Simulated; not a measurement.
# The cost of calculations on CH8BNSi2

CH8BNSi2 has 13 atoms, and is taken here as neutral and with spin multiplicity 1. A run at the CCSD(T)/def2-TZVPP level (289 basis functions) needed 2.8 min, on 4 threads of an Arm Neoverse V2. Every run below took under five minutes.

Neighbour distances include: B–Si 2.02 Å, C–N 1.17 Å, B–C 1.48 Å, Si–H 1.49 Å. Single points, run with an electronic-structure code. Hardware for each run: 4 threads of an Arm Neoverse V2.

| Method | Basis | Energy (hartree) | Correlation energy (hartree) | HOMO–LUMO gap (eV) | Dipole (D) | Wall time | Notes |
| --- | --- | --- | --- | --- | --- | --- | --- |
| PBE-D4 | def2-TZVPP (289 functions) | −701.07220 | – | 4.29 | 4.14 | 2.9 s | also forces |
| r²SCAN-D4 | def2-TZVPP (289 functions) | −701.40614 | – | 4.72 | 4.19 | 5.5 s | also forces |
| PBE0-D4 | def2-TZVPP (289 functions) | −701.14015 | – | 6.20 | – | 4.1 s |  |
| ωB97M-V | def2-TZVPP (289 functions) | −701.41638 | – | 10.13 | 4.57 | 14 s | also forces |
| ωB97X-V | def2-TZVPP (289 functions) | −701.39894 | – | 10.43 | – | 9.5 s |  |
| B2PLYP | def2-TZVPP (289 functions) | −701.17449 | – | – | – | 6.5 s | 13 frozen orbitals |
| MP2 | def2-QZVPP (551 functions) | −700.34285 | −0.77914 | – | – | 25 s | 13 frozen orbitals |
| CCSD(T) | def2-TZVPP (289 functions) | −700.36415 | −0.82360 | – | – | 2.8 min | 13 frozen orbitals |

With matching settings and hardware, r²SCAN-D4/def2-TZVPP took about 1.9 times as long as PBE-D4/def2-TZVPP, and ωB97M-V/def2-TZVPP about 4.8 times. No ratio to PBE-D4/def2-TZVPP is drawn for the other higher levels, since the runs differ in settings.

The CCSD(T)/def2-TZVPP run was launched with `dft run in.yaml --threads 4 --pin off --events-out ev --progress --plain --max-ram 10444MiB`.

Times are wall-clock times, each measured once on a shared host, where other jobs can slow it. The times of the program are those of a development build of December 2026. Unless noted, its times include a search for a lower state from other starts. Results belong to these settings; their convergence is not shown here.
